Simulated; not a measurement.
What r²SCAN and PBE0 cost for Al2H2S2F4

Al2H2S2F4 has 10 atoms, and is taken here as neutral and with spin multiplicity 3, which need not be its ground state. A run at the PBE0/def2-SVPD level (210 basis functions) took 51 s, on 2 threads of an Arm Neoverse V2.

Neighbour distances: Al–S 2.17 to 2.38 Å, Al–Al 2.94 Å, Al–F 1.65 to 1.83 Å, S–H 1.35 to 1.36 Å. Single point, run with an electronic-structure code. Settings: def2-SVPD (210 functions); unrestricted. PBE0 took 51 s on 2 threads of an Arm Neoverse V2. Result: energy −1680.51383 hartree.

Another geometry was used too. Neighbour distances: Al–S 2.17 to 2.47 Å, Al–Al 2.87 Å, Al–F 1.63 to 1.83 Å, S–H 1.33 to 1.34 Å. Single point, run with an electronic-structure code. Settings: def2-SVP (138 functions); unrestricted; no search from other starts. r²SCAN-D4 took 11 s on 2 threads of an Arm Neoverse V2. Result: energy −1681.08329 hartree.

The PBE0/def2-SVPD run was launched with:
    dft run input.yaml --threads 2 --pin off --max-ram 6090MiB --events-out events.jsonl --progress --plain --runs-dir runs

Times are wall-clock times, each measured once on a shared host, where other jobs can slow it. The times of the program are those of a development build of December 2026. Unless noted, its times include a search for a lower state from other starts. The results hold for the settings shown, and need not be converged.
